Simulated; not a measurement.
How long does r²SCAN take for C5H10F?

C5H10F has 16 atoms, and is taken here with a charge of +1 and with spin multiplicity 1. A run at the r²SCAN-D4/def2-SVP level (134 basis functions) needed 2.2 s, on 2 threads of an Intel Xeon at 2.7 GHz.

Neighbour distances: C–F 1.37 Å, C–C 1.43 to 1.84 Å, C–H 1.09 to 1.11 Å. Single points, run with an electronic-structure code. Each run used 2 threads of an Intel Xeon at 2.7 GHz.

Method     Basis                     Energy (hartree)  Wall time  Notes
r²SCAN-D4  def2-SVP (134 functions)  −295.68120        2.2 s      no search from other starts
HF         STO-3G (40 functions)     −290.61703        0.37 s

No cost ratio is given, since the runs differ in settings.

The r²SCAN-D4/def2-SVP run was launched with:
    dft run input.yaml --threads 2 --pin off --max-ram 4350MiB --events-out events.jsonl --progress --plain --runs-dir runs

Times are wall-clock times, each measured once on a host shared with other jobs, which makes it rough. The times of the program are those of a development build of December 2026. Unless noted, its times include a search for a lower state from other starts. The results hold for the settings shown, and need not be converged.
